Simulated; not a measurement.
# The cost of calculations on C5H5BN2

C5H5BN2 (SMILES Bn1cncc1C#C) has 13 atoms, and is taken here as neutral and with spin multiplicity 1. A run at the CCSD(T)/def2-SVP level (137 basis functions) needed 18 s, on 2 threads of an Intel Xeon 6975P-C (Granite Rapids).

Neighbour distances include: C–N 1.30 to 1.40 Å, C–C 1.21 to 1.41 Å, B–N 1.43 Å, C–H 1.07 to 1.09 Å. Single points, computed with an electronic-structure code. Each one ran with 2 threads of an Intel Xeon 6975P-C (Granite Rapids).
- MP2 (def2-TZVPP, 318 functions; 8 frozen orbitals): 14 s; energy −327.16019 hartree, correlation energy −1.26023 hartree
- CCSD(T) (def2-SVP, 137 functions; 8 frozen orbitals): 18 s; energy −326.66037 hartree, correlation energy −1.12380 hartree

No ratio is drawn from the two times, since the runs differ in settings.

Another geometry was used too. Neighbour distances include: C–N 1.29 to 1.40 Å, C–C 1.20 to 1.40 Å, B–N 1.41 Å, C–H 1.05 to 1.07 Å. Single point, computed with an electronic-structure code. Settings: def2-SVP (137 functions); no search from other starts. r²SCAN-D4 took 2.4 s on 2 threads of an Intel Xeon 6975P-C (Granite Rapids). Result: energy −327.39775 hartree, HOMO–LUMO gap 3.37 eV.

The CCSD(T)/def2-SVP run was launched with `dft run input.yaml --threads 2 --pin off --max-ram 5220MiB --events-out events.jsonl --progress --plain --runs-dir runs`.

Times are wall-clock times, each measured once on a host shared with other jobs, which makes it rough. The times of the program are those of a development build of December 2026. Unless noted, its times include a search for a lower state from other starts. Results belong to these settings; their convergence is not shown here.
